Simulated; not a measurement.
# What r²SCAN and CCSD(T) cost for SiSeF2

SiSeF2 (SMILES F[Si]#[Se]F) has 4 atoms, and is taken here as neutral and with spin multiplicity 1. A run at the CCSD(T)/def2-TZVPP level (152 basis functions) finished in 66 s, on 1 thread of an Arm Neoverse V2. Every run below took under five minutes.

Neighbour distances: Si–Se 2.30 Å, Se–F 1.78 Å, Si–F 1.64 Å. Single points, computed with an electronic-structure code. Each one ran with 1 thread of an Arm Neoverse V2.
- PBE0 (def2-TZVPD, 180 functions; also forces): 6.6 s; energy −2890.27159 hartree, HOMO–LUMO gap 4.86 eV, dipole 0.82 D
- CCSD(T) (def2-TZVPP, 152 functions; 16 frozen orbitals): 66 s; energy −2888.68478 hartree, correlation energy −0.90494 hartree

No cost ratio is given, since the runs differ in settings.

Another geometry was used too. Neighbour distances: Si–Se 2.30 Å, Se–F 1.85 Å, Si–F 1.63 Å. Single point, computed with an electronic-structure code. Settings: def2-SVP (78 functions); no search from other starts. r²SCAN-D4 took 1.7 s on 1 thread of an Arm Neoverse V2. Result: energy −2890.08955 hartree.

The CCSD(T)/def2-TZVPP run was launched with `dft run input.yaml --threads 1 --pin off --max-ram 2610MiB --events-out events.jsonl --progress --plain --runs-dir runs`.

Each time is the wall time of a single run on a shared host, where other jobs can slow it. The times of the program are those of a development build of December 2026. Unless noted, its times include a search for a lower state from other starts. The results hold for the settings shown, and need not be converged.
